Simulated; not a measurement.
# How long does CCSD(T) take for Cd2TeCl2?

Cd2TeCl2 has 5 atoms, and is taken here with a charge of +1 and with spin multiplicity 2. A run at the CCSD(T)/def2-SVP level (124 basis functions) finished in 2.7 min, on 4 threads of an Arm Neoverse V1, building on an earlier run. Every run below took under five minutes.

Neighbour distances: Cd–Te 2.62 Å, Cd–Cd 3.60 Å, Cd–Cl 2.30 Å. Single points, run with an electronic-structure code. Settings: unrestricted; no search from other starts; core potential. Hardware for each run: 4 threads of an Arm Neoverse V1.
- PBE-D4 (def2-TZVP, 204 functions; started from an earlier run): 5.0 s; energy −1523.48692 hartree
- HSE06-D4 (def2-TZVP, 204 functions; started from an earlier run): 8.0 s; energy −1523.53451 hartree
- PBE0-D4 (def2-TZVP, 204 functions): 8.5 s; energy −1523.55272 hartree
- CCSD(T) (def2-SVP, 124 functions; 14 frozen orbitals; started from an earlier run): 2.7 min; energy −1520.38258 hartree, correlation energy −1.10998 hartree

No ratio to PBE-D4/def2-TZVP is drawn for HSE06-D4/def2-TZVP, PBE0-D4/def2-TZVP or CCSD(T)/def2-SVP, because of different settings or a start from an earlier run.

The CCSD(T)/def2-SVP run was launched with `dft run in.yaml --threads 4 --pin off --events-out ev --progress --plain --max-ram 4787MiB`.

Each time is the wall time of a single run on a host shared with other jobs, which makes it rough. The program was a development build of December 2026, and later builds may differ in speed. The results hold for the settings shown, and need not be converged.
